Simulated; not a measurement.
How long does r²SCAN take for CHBFSi?

CHBFSi (SMILES [CH]=B[Si]F) has 5 atoms, and is taken here as neutral and with spin multiplicity 2. A run at the r²SCAN-D4/def2-SVP level (65 basis functions) finished in 2.1 s, on 1 thread of an Intel Xeon 6975P-C (Granite Rapids).

Neighbour distances: Si–F 1.65 Å, B–Si 1.85 Å, B–C 1.33 Å, C–H 1.06 Å. Single points, run with an electronic-structure code. Settings: unrestricted. Each one ran with 1 thread of an Intel Xeon 6975P-C (Granite Rapids).

Method     Basis                    Energy (hartree)  Wall time  Notes
r²SCAN-D4  def2-SVP (65 functions)  −452.43617        2.1 s      no search from other starts
HF         STO-3G (25 functions)    −445.80576        0.50 s

No cost ratio is given, since the runs differ in settings. ⟨S²⟩ of the unrestricted determinant reaches 1.36, against 0.75 for a pure spin state.

The r²SCAN-D4/def2-SVP run was launched with:
    dft run input.yaml --threads 1 --pin off --max-ram 2610MiB --events-out events.jsonl --progress --plain --runs-dir runs

Each time is the wall time of a single run on a host shared with other jobs, which makes it rough. The times of the program are those of a development build of December 2026. Unless noted, its times include a search for a lower state from other starts. Results belong to these settings; their convergence is not shown here.
